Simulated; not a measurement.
# The cost of calculations on C4H6FNO2

C4H6FNO2 (SMILES COC(F)(C#N)OC) has 14 atoms, and is taken here as neutral and with spin multiplicity 1. A run at the r²SCAN-D4/def2-SVP level (142 basis functions) finished in 1.7 s, on 4 threads of an Arm Neoverse V2.

Neighbour distances include: C–F 1.42 Å, C–O 1.35 to 1.43 Å, C–N 1.14 Å, C–C 1.48 Å. Single points, run with an electronic-structure code. Each run used 4 threads of an Arm Neoverse V2.
- r²SCAN-D4 (def2-SVP, 142 functions; no search from other starts): 1.7 s; energy −460.44427 hartree
- HF (STO-3G, 46 functions): 0.16 s; energy −452.54674 hartree

No cost ratio is given, since the runs differ in settings.

The r²SCAN-D4/def2-SVP run was launched with `dft run input.yaml --threads 4 --pin off --max-ram 7830MiB --events-out events.jsonl --progress --plain --runs-dir runs`.

Times are wall-clock times, each measured once on a shared host, where other jobs can slow it. The program was a development build of December 2026, and later builds may differ in speed. Unless noted, its times include a search for a lower state from other starts. Results belong to these settings; their convergence is not shown here.
